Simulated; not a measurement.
# How long does B3LYP take for TiH2Cl2F2?

TiH2Cl2F2 has 7 atoms, and is taken here as neutral and with spin multiplicity 1. A geometry optimisation at the B3LYP-D4/def2-SVP level (105 basis functions) took 22 s, on 2 threads of an Arm Neoverse V1. Every run below took under a minute.

Neighbour distances at the start: Ti–Cl 2.18 Å, Ti–F 1.72 to 1.79 Å, H–H 0.72 Å. No bond of normal length joins TiCl2F2 and H2, which come within 2.13 Å. Geometry optimisation, computed with an electronic-structure code. Settings: def2-SVP (105 functions). B3LYP-D4 took 22 s on 2 threads of an Arm Neoverse V1. Result: energy −1970.50684 hartree, dipole 0.20 D.

Neighbour distances at the start: Ti–Cl 2.18 to 2.32 Å, Ti–F 1.73 to 1.74 Å, H–H 0.72 Å. No bond of normal length joins TiCl2F2 and H2, which come within 2.58 Å. Geometry optimisation, computed with an electronic-structure code. Settings: def2-SVP (105 functions). PBE took 11 s on 2 threads of an Intel Xeon 6975P-C (Granite Rapids). Result: energy −1969.68019 hartree, dipole 0.05 D.

The B3LYP-D4 run was launched with `dft run input.yaml --threads 2 --pin off --max-ram 3072MiB --backend cpu --events-out ev --progress --plain --runs-dir out`.

Each time is the wall time of a single run on a shared host, where other jobs can slow it. The program was a development build of December 2026, and later builds may differ in speed. Unless noted, its times include a search for a lower state from other starts. Results belong to these settings; their convergence is not shown here.
